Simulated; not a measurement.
# C2HGeO: results and run times by method

C2HGeO (SMILES C#C[O+]=[Ge]) has 5 atoms, and is taken here with a charge of +1 and with spin multiplicity 1. A run at the CCSD(T)/def2-TZVPP level (155 basis functions) finished in 13 s, on 1 thread of an Arm Neoverse V2.

Neighbour distances: Ge–O 1.64 Å, C–O 1.30 Å, C–C 1.20 Å, C–H 1.06 Å. Single points, computed with an electronic-structure code. Each one ran with 1 thread of an Arm Neoverse V2.
- r²SCAN-D4 (def2-SVP, 79 functions; no search from other starts): 1.6 s; energy −2228.19463 hartree
- HF (STO-3G, 34 functions): 0.16 s; energy −2200.71546 hartree

No ratio is drawn from the two times, since the runs differ in settings.

Another geometry was used too. Neighbour distances: Ge–O 1.71 Å, C–O 1.28 Å, C–C 1.21 Å, C–H 1.08 Å. Single point, run with an electronic-structure code. Settings: def2-TZVPP (155 functions). CCSD(T) (12 frozen orbitals) took 13 s on 1 thread of an Arm Neoverse V2. Result: energy −2227.02645 hartree, correlation energy −0.76633 hartree.

The CCSD(T)/def2-TZVPP run was launched with `dft run input.yaml --threads 1 --pin off --max-ram 2610MiB --events-out events.jsonl --progress --plain --runs-dir runs`.

Times are wall-clock times, each measured once on a host shared with other jobs, which makes it rough. The program was a development build of December 2026, and later builds may differ in speed. Unless noted, its times include a search for a lower state from other starts. Results belong to these settings; their convergence is not shown here.
